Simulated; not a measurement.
# MgS2: results and run times by method

MgS2 has 3 atoms, and is taken here as neutral and with spin multiplicity 3, which need not be its ground state. A run at the CCSD(T)/def2-TZVPP level (116 basis functions) needed 6.0 s, on 4 threads of an Intel Xeon Platinum 8259CL (Cascade Lake), building on an earlier run. Every run below took under ten seconds.

Neighbour distances: S–S 2.03 Å, Mg–S 2.46 Å. Single points, computed with an electronic-structure code. Settings: unrestricted; no search from other starts; started from an earlier run. Hardware for each run: 4 threads of an Intel Xeon Platinum 8259CL (Cascade Lake).

| Method | Basis | Energy (hartree) | Correlation energy (hartree) | Wall time | Notes |
| --- | --- | --- | --- | --- | --- |
| LDA | def2-TZVP (106 functions) | −992.82555 | – | 0.55 s |  |
| PBE-D4 | def2-TZVP (106 functions) | −996.04719 | – | 0.90 s |  |
| r²SCAN-D4 | def2-TZVP (106 functions) | −996.42733 | – | 1.9 s |  |
| HF | def2-TZVP (106 functions) | −994.72758 | – | 1.3 s |  |
| B3LYP-D4 | def2-TZVP (106 functions) | −996.55963 | – | 1.2 s |  |
| BHLYP-D4 | def2-TZVP (106 functions) | −996.50161 | – | 1.4 s |  |
| r²SCANh-D4 | def2-TZVP (106 functions) | −996.42045 | – | 2.2 s |  |
| MP2 | def2-TZVP (106 functions) | −995.23045 | −0.50286 | 0.80 s | 11 frozen orbitals |
| RPA@PBE | def2-TZVP (106 functions) | −995.52433 | −0.83266 | 1.2 s | 11 frozen orbitals |
| CCSD(T) | def2-TZVPP (116 functions) | −995.29160 | −0.56388 | 6.0 s | 11 frozen orbitals |

No ratio to PBE-D4/def2-TZVP is drawn for the higher levels, because of different settings or a start from an earlier run.

The CCSD(T)/def2-TZVPP run was launched with `dft run in.yaml --threads 4 --pin off --events-out ev --progress --plain --max-ram 3916MiB`.

Times are wall-clock times, each measured once on a host shared with other jobs, which makes it rough. The times of the program are those of a development build of December 2026. Results belong to these settings; their convergence is not shown here.
